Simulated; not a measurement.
How long does PBE0 take for Ge18H24?

Ge18H24 has 42 atoms, and is taken here with a charge of −1 and with spin multiplicity 2. A run at the PBE0-D4/def2-TZVP level (1008 basis functions) finished in 26 s, on one NVIDIA H100 GPU and 11 threads of an AMD EPYC 7R13 (Zen 3).

Neighbour distances: Ge–Ge 2.45 to 2.47 Å, Ge–H 1.56 Å. Single points, computed with an electronic-structure code. Settings: def2-TZVP (1008 functions); unrestricted; no search from other starts; density fitting. Each run used one NVIDIA H100 GPU and 11 threads of an AMD EPYC 7R13 (Zen 3).

Method   Energy (hartree)  Wall time  Notes
PBE-D4   −37395.36481      12 s       started from an earlier run
B97M-V   −37393.96921      17 s       started from an earlier run
PBE0-D4  −37396.35195      26 s

No ratio to PBE-D4 is drawn for B97M-V or PBE0-D4, because of different settings or a start from an earlier run. The highest filled level lies above zero in at least one run, where the extra charge is then held only by the finite basis.

The PBE0-D4 run was launched with:
    dft run in.yaml --threads 11 --pin off --events-out ev --progress --plain --max-ram 174080MiB --backend cuda --devices 0, --max-vram 75GiB

Each time is the wall time of a single run on a host shared with other jobs, which makes it rough. The times of the program are those of a development build of December 2026. Results belong to these settings; their convergence is not shown here.
